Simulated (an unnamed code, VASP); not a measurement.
LaBi: results and run times by method

The system is a crystal of composition LaBi. A run at the G₀W₀@PBE level (2 atoms, 4×4×4 k mesh) finished in 18 min in VASP, with 1 MPI rank on an Intel Xeon.

Cell: 2 atoms, space group F-43m, edges of 5.224 Å, angles of 60°, 50.41 Å³ per atom. Single points, computed with VASP 6.6.1. Settings: a 4×4×4 k mesh; no spin polarisation.

Method       Basis                         Gap (eV)  Pressure (GPa)  Wall time  Hardware                           Notes
PBE          PAW (Bi_d, La), 500 eV        1.24      0.2             18 s       1 MPI rank, Intel Xeon
r²SCAN       PAW (Bi_d, La), 550 eV        1.49      −0.1            74 s       1 MPI rank, Intel Xeon
HSE06        PAW (Bi_d, La), 400 eV        1.74      −0.2            18 min     1 MPI rank, Intel Xeon
G₀W₀@PBE     PAW (Bi_d_GW, La_GW), 500 eV  1.51      –               18 min     1 MPI rank, Intel Xeon             278 bands; screening to 60 eV; PRECFOCK = Fast
G₀W₀@r²SCAN  PAW (Bi_d_GW, La_GW), 500 eV  1.63      –               15 min     1 MPI rank, AMD EPYC 9R14 (Zen 4)  148 bands; screening to 60 eV; PRECFOCK = Fast

No ratio to PBE is drawn for the higher levels, since the runs differ in hardware or settings. The 1.51 eV of G₀W₀@PBE is a quasiparticle gap; its starting point has 1.24 eV. The times of r²SCAN and HSE06 include a first step with PBE, which took 18 s and 11 s. Of the 15 min for G₀W₀@r²SCAN, the GW step itself took 7.0 min.

Starting cell: 2 atoms, space group F-43m, edges of 5.238 Å, angles of 60°, 50.82 Å³ per atom. Relaxations of cell and atoms, computed with the unnamed code. Further output: fields on a grid. Settings: a 6×6×6 k mesh; no spin polarisation. Each one ran with 2 threads of an Arm Neoverse V1.

Method  Basis        Relaxed volume (Å³/atom)  Gap (eV)
LDA     PAW, 420 eV  47.22                     1.13
r²SCAN  PAW, 500 eV  50.41                     1.49

Starting cell: 2 atoms, space group F-43m, edges of 5.224 Å, angles of 60°, 50.41 Å³ per atom. Relaxation of cell and atoms, run with the unnamed code. Settings: plane waves to 420 eV with PAW; a 4×4×4 k mesh; no spin polarisation. HSE06 result: relaxed volume 50.17 Å³/atom, gap 1.73 eV.

Each step of the G₀W₀@PBE run was launched with:
    mpirun -np 1 vasp_std > vasp.out

Each time is the wall time of a single run on a host shared with other jobs, which makes it rough. Gaps are read on the k mesh, which can miss the band edges. Results belong to these settings; their convergence is not shown here.
